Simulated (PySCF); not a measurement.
# HfN4H9F at 9 levels of theory: results, times and hardware

HfN4H9F has 15 atoms, and is taken here as neutral and with spin multiplicity 1. A run at the CCSD(T)/def2-SVP level (147 basis functions) finished in 3.0 min in PySCF, on 8 threads of an Intel Xeon Platinum 8488C (Sapphire Rapids).

Neighbour distances: Hf–F 1.96 Å, Hf–N 2.05 to 2.49 Å, N–H 1.01 Å. Single points, computed with PySCF 2.14.0. Settings: density fitting; core potential. Each one ran with 8 threads of an Intel Xeon Platinum 8488C (Sapphire Rapids).

| Method | Basis | Energy (hartree) | Correlation energy (hartree) | HOMO–LUMO gap (eV) | Dipole (D) | Wall time | Notes |
| --- | --- | --- | --- | --- | --- | --- | --- |
| PBE-D4 | def2-TZVPP (337 functions) | −372.33809 | – | 4.34 | 3.54 | 16 s |  |
| SVWN5 | def2-TZVPP (337 functions) | −370.09940 | – | 4.41 | 3.57 | 13 s |  |
| r²SCAN-D4 | def2-TZVPP (337 functions) | −372.54131 | – | 5.23 | 3.65 | 32 s |  |
| B3LYP-D4 | def2-TZVPP (337 functions) | −372.72346 | – | 5.89 | 3.66 | 17 s |  |
| PBE0-D4 | def2-TZVPP (337 functions) | −372.31577 | – | 6.46 | 3.68 | 15 s |  |
| ωB97M-V | def2-TZVPP (337 functions) | −372.48014 | – | 10.05 | 3.72 | 67 s |  |
| PBE-QIDH | def2-TZVPP (337 functions) | −372.19265 | – | – | – | 18 s | 5 frozen orbitals |
| MP2 | def2-TZVPP (337 functions) | −371.81640 | −1.47327 | – | – | 6.3 s | 5 frozen orbitals |
| CCSD(T) | def2-SVP (147 functions) | −371.12925 | −1.20311 | – | – | 3.0 min | 5 frozen orbitals |

At the same numerical settings on the same kind of machine, ωB97M-V/def2-TZVPP took about 4.2 times as long as PBE-D4/def2-TZVPP, PBE-QIDH/def2-TZVPP about 1.1 times and MP2/def2-TZVPP about 0.40 times. A ratio under one can come from fewer iterations or a quieter host. No ratio to PBE-D4/def2-TZVPP is drawn for CCSD(T)/def2-SVP, since the runs differ in settings.

The CCSD(T)/def2-SVP run was launched with `python input.py`.

Each time is the wall time of a single run on a shared host, where other jobs can slow it. Results belong to these settings; their convergence is not shown here.
